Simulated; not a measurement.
WH3F3 at 2 levels of theory: results, times and hardware

WH3F3 has 7 atoms, and is taken here as neutral and with spin multiplicity 1. A geometry optimisation at the B3LYP-D4/def2-SVP level (89 basis functions) finished in 43 s, on 1 thread of an Arm Neoverse V1.

Neighbour distances at the start: W–F 1.84 Å, W–H 1.68 to 1.69 Å, F–H 0.93 Å. No bond of normal length joins WH2F2 and HF, which come within 2.74 Å. Geometry optimisation, run with an electronic-structure code. Settings: def2-SVP (89 functions); core potential. B3LYP-D4 took 43 s on 1 thread of an Arm Neoverse V1. Result: energy −368.25244 hartree, dipole 3.34 D.

Neighbour distances at the start: W–F 1.83 to 1.84 Å, W–H 1.68 to 1.69 Å, F–H 0.93 Å. No bond of normal length joins WH2F2 and HF, which come within 1.84 Å. Geometry optimisation, run with an electronic-structure code. Settings: def2-SVP (89 functions); core potential. PBE took 44 s on 1 thread of an Arm Neoverse V2. Result: energy −367.96564 hartree, dipole 0.75 D.

The B3LYP-D4 run was launched with:
    dft run input.yaml --threads 1 --pin off --max-ram 2048MiB --backend cpu --events-out ev --progress --plain --runs-dir out

Each time is the wall time of a single run on a host shared with other jobs, which makes it rough. The times of the program are those of a development build of December 2026. Unless noted, its times include a search for a lower state from other starts. Results belong to these settings; their convergence is not shown here.
